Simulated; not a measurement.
# What PBE and r²SCAN cost for VGa2N2

The system is a crystal of composition VGa2N2. A run at the r²SCAN level (5 atoms, 12×12×4 k mesh) took 36 s, on 1 thread of an Intel Xeon 6975P-C (Granite Rapids). Every run below took under a minute.

Cell: 5 atoms, space group P-3m1, edges of 2.929, 2.929 and 8.413 Å, angles of 90°, 90° and 120°, 12.50 Å³ per atom. Single points with forces, stress and populations, run with an electronic-structure code. Settings: a 12×12×4 k mesh; spin-polarised. Hardware for each run: 1 thread of an Intel Xeon 6975P-C (Granite Rapids).
- PBE (plane waves to 420 eV with PAW; started from an earlier run; also bands on a path, DOS, Bader charges and fields on a grid): 44 s; no gap, pressure 0.0 GPa, largest force 0.002 eV/Å, net moment 0.82 μB
- r²SCAN (plane waves to 500 eV with PAW): 36 s; no gap, pressure −2.9 GPa, largest force 0.412 eV/Å, net moment 0.99 μB

No ratio is drawn from the two times, since the runs differ in settings.

The r²SCAN run was launched with `dft run input.yaml --threads 1 --pin off --max-ram 2560MiB --backend cpu --events-out ev --progress --plain --runs-dir out`.

Each time is the wall time of a single run on a shared host, where other jobs can slow it. The times of the program are those of a development build of December 2026. With spin, its times can include a search for a lower state. Some runs may not have reached the lowest state. Results belong to these settings; their convergence is not shown here.
